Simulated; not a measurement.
# SiH4ClF: results and run times by method

SiH4ClF (SMILES Cl.F[SiH3]) has 7 atoms, and is taken here as neutral and with spin multiplicity 1. A run at the CCSD(T)/def2-TZVPPD level (207 basis functions) took 47 s, on 2 threads of an Arm Neoverse V2. Every run below took under a minute.

Neighbour distances: Si–F 1.61 Å, Cl–H 1.28 Å, Si–H 1.48 Å. No bond of normal length joins HCl and SiH3F, which come within 2.02 Å. Single points, computed with an electronic-structure code. Hardware for each run: 2 threads of an Arm Neoverse V2.

| Method | Basis | Energy (hartree) | Correlation energy (hartree) | Wall time | Notes |
| --- | --- | --- | --- | --- | --- |
| PBE-D4 | def2-TZVPPD (207 functions) | −851.62330 | – | 1.7 s |  |
| revPBE-D4 | def2-TZVPPD (207 functions) | −851.89303 | – | 1.7 s |  |
| B97M-V | def2-TZVPPD (207 functions) | −851.83473 | – | 7.5 s |  |
| r²SCAN-D4 | def2-TZVPPD (207 functions) | −851.96444 | – | 3.6 s |  |
| HF | STO-3G (27 functions) | −840.52910 | – | 0.10 s |  |
| B3LYP-D4 | def2-TZVPPD (207 functions) | −852.11742 | – | 2.6 s |  |
| HSE06-D4 | def2-TZVPPD (207 functions) | −851.67371 | – | 2.5 s |  |
| ωB97M-V | def2-TZVPPD (207 functions) | −851.98375 | – | 7.5 s |  |
| B2PLYP | def2-TZVPPD (207 functions) | −851.76385 | – | 4.2 s | 11 frozen orbitals |
| MP2 | def2-QZVPPD (353 functions) | −851.00504 | −0.64410 | 11 s | 11 frozen orbitals |
| CCSD(T) | def2-TZVPPD (207 functions) | −850.98877 | −0.65414 | 47 s | 11 frozen orbitals |

With matching settings and hardware, ωB97M-V/def2-TZVPPD took about 4.4 times as long as PBE-D4/def2-TZVPPD, B2PLYP/def2-TZVPPD about 2.4 times and CCSD(T)/def2-TZVPPD about 27 times. No ratio to PBE-D4/def2-TZVPPD is drawn for MP2/def2-QZVPPD, since the runs differ in settings.

The CCSD(T)/def2-TZVPPD run was launched with `dft run in.yaml --threads 2 --pin off --events-out ev --progress --plain --max-ram 5222MiB`.

Each time is the wall time of a single run on a host shared with other jobs, which makes it rough. The times of the program are those of a development build of December 2026. Unless noted, its times include a search for a lower state from other starts. The results hold for the settings shown, and need not be converged.
